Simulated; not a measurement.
The cost of calculations on Mg2Zn

The system is a crystal of composition Mg2Zn. A run at the r²SCAN level (6 atoms, 8×8×8 k mesh) finished in 4.4 min, on 1 thread of an Intel Xeon Platinum 8559C (Emerald Rapids).

Cell: 6 atoms, space group C2/c, edges of 5.179, 5.179 and 5.905 Å, angles of 117.3°, 117.3° and 61.7°, 19.65 Å³ per atom. Single points with forces, stress, bands on a path, DOS, Bader charges, populations and fields on a grid, run with an electronic-structure code. Settings: an 8×8×8 k mesh; no spin polarisation. Each one ran with 1 thread of an Intel Xeon Platinum 8559C (Emerald Rapids).

Method  Basis        Gap (eV)  Pressure (GPa)  Largest force (eV/Å)  Wall time
LDA     PAW, 420 eV  none      −3.6            0.045                 2.8 min
PBE     PAW, 420 eV  none      0.0             0.001                 3.0 min
r²SCAN  PAW, 500 eV  none      −1.5            0.032                 4.4 min

No ratio to PBE is drawn for r²SCAN, since the runs differ in settings.

The r²SCAN run was launched with:
    dft run input.yaml --threads 1 --pin off --max-ram 2560MiB --backend cpu --events-out ev --progress --plain --runs-dir out

Each time is the wall time of a single run on a shared host, where other jobs can slow it. The times of the program are those of a development build of December 2026. Results belong to these settings; their convergence is not shown here.
